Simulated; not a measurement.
# How long does r²SCAN take for C7H7N?

C7H7N (SMILES CC1=CC=CC1C#N) has 15 atoms, and is taken here as neutral and with spin multiplicity 1. A run at the r²SCAN-D4/def2-SVP level (147 basis functions) took 3.3 s, on 2 threads of an Intel Xeon at 2.7 GHz. Every run below took under ten seconds.

Neighbour distances: C–N 1.14 Å, C–C 1.34 to 1.51 Å, C–H 1.07 to 1.10 Å. Single points, run with an electronic-structure code. Each one ran with 2 threads of an Intel Xeon at 2.7 GHz.

| Method | Basis | Energy (hartree) | HOMO–LUMO gap (eV) | Wall time | Notes |
| --- | --- | --- | --- | --- | --- |
| r²SCAN-D4 | def2-SVP (147 functions) | −325.21997 | 3.94 | 3.3 s | no search from other starts |
| HF | STO-3G (47 functions) | −319.58200 | – | 0.44 s |  |

No cost ratio is given, since the runs differ in settings.

The r²SCAN-D4/def2-SVP run was launched with `dft run input.yaml --threads 2 --pin off --max-ram 5220MiB --events-out events.jsonl --progress --plain --runs-dir runs`.

Times are wall-clock times, each measured once on a shared host, where other jobs can slow it. The times of the program are those of a development build of December 2026. Unless noted, its times include a search for a lower state from other starts. The results hold for the settings shown, and need not be converged.
